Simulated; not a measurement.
# What PBE and HSE06 cost for Al35CN36

The system is a supercell of composition Al35CN36 with a charge of −1 per cell. A run at the HSE06 level (72 atoms, 1×1×1 shifted k mesh) took 93 s, on 8 threads of an Arm Neoverse V2, building on an earlier run.

Cell: 72 atoms, edges of 9.389, 9.389 and 10.035 Å, angles of 90°, 90° and 120°, 10.64 Å³ per atom. Single points with forces, computed with an electronic-structure code. Settings: no spin polarisation. Each one ran with 8 threads of an Arm Neoverse V2.

| Method | Basis | k mesh | Gap (eV) | Largest force (eV/Å) | Wall time | Notes |
| --- | --- | --- | --- | --- | --- | --- |
| PBE | PAW (an earlier set), 420 eV | 2×2×2 shifted | 1.36 | 0.120 | 23 s | started from an earlier run; also populations and analysis of states |
| r²SCAN | PAW (an earlier set), 500 eV | 1×1×1 shifted | 1.72 | 0.446 | 11 s |  |
| HSE06 | PAW (an earlier set), 420 eV | 1×1×1 shifted | 2.53 | 0.874 | 93 s | started from an earlier run; also populations and analysis of states |

No ratio to PBE is drawn for r²SCAN or HSE06, since the runs differ in settings.

The HSE06 run was launched with `dft run input.yaml --threads 8 --pin off --max-ram 19783MiB --backend cpu --events-out ev --progress --plain --runs-dir out`.

Each time is the wall time of a single run on a host shared with other jobs, which makes it rough. The times of the program are those of a development build of December 2026. Gaps lie between the cell's highest filled and lowest empty level on the k mesh. The 1×1×1 mesh is coarse, and a denser one would cost more. The results hold for the settings shown, and need not be converged.
